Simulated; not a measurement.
# How long does r²SCAN take for LaGe2?

The system is a crystal of composition LaGe2. A run at the r²SCAN level (6 atoms, 8×8×8 k mesh) needed 1.7 min, on 2 threads of an Arm Neoverse N1. Every run below took under five minutes.

Cell: 6 atoms, space group I4_1/amd, edges of 4.321, 4.321 and 8.415 Å, angles of 104.9°, 104.9° and 90°, 24.40 Å³ per atom. Single points with forces, stress, Bader charges and fields on a grid, computed with an electronic-structure code. Settings: plane waves to 500 eV with PAW; an 8×8×8 k mesh; no spin polarisation. Each one ran with 2 threads of an Arm Neoverse N1.

| Method | Gap (eV) | Pressure (GPa) | Largest force (eV/Å) | Wall time |
| --- | --- | --- | --- | --- |
| PBE | none | 0.0 | 0.089 | 76 s |
| r²SCAN | none | −0.8 | 0.068 | 1.7 min |

No cost ratio is given, since the runs differ in settings.

Starting cell: 6 atoms, space group I4_1/amd, edges of 4.225, 4.225 and 7.582 Å, angles of 73.8°, 73.8° and 90°, 20.74 Å³ per atom. Relaxation of the atoms, run with an electronic-structure code. Further output: DOS, Bader charges, populations and fields on a grid. Settings: plane waves to 500 eV with PAW; a 6×6×6 k mesh; no spin polarisation; started from an earlier run. r²SCAN took 87 s on 2 threads of an Arm Neoverse V1. Result: no gap.

The r²SCAN (single point) run was launched with `dft run input.yaml --threads 2 --pin off --max-ram 4096MiB --backend cpu --events-out ev --progress --plain --runs-dir out`.

Each time is the wall time of a single run on a shared host, where other jobs can slow it. The program was a development build of December 2026, and later builds may differ in speed. Results belong to these settings; their convergence is not shown here.
